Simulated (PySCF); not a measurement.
What CAM-B3LYP and PBE0 cost for C5H10OSi

C5H10OSi (SMILES C=C[SiH]1CCCO1) has 17 atoms, and is taken here as neutral and with spin multiplicity 1. An NMR calculation at the PBE0/pcSseg-1 level (176 basis functions) finished in 38 s in PySCF, on 1 thread of an Arm Neoverse N1. Every run below took under a minute.

Neighbour distances include: Si–O 1.69 Å, Si–C 1.86 to 1.89 Å, C–O 1.41 Å, C–C 1.34 to 1.54 Å. NMR calculations, run with PySCF 2.14.0 (with in-house routines). Settings: pcSseg-1 (176 functions); density fitting. Each run used 1 thread of an Arm Neoverse N1.

Method     Mean C shielding (ppm)  Mean H shielding (ppm)  HOMO–LUMO gap (eV)  Wall time  Notes
CAM-B3LYP  101.1                   27.71                   9.72                50 s
PBE0       103.8                   27.45                   7.20                38 s       continuum solvent, water

No cost ratio is given, since the runs differ in settings.

Each time is the wall time of a single run on a shared host, where other jobs can slow it. The results hold for the settings shown, and need not be converged.
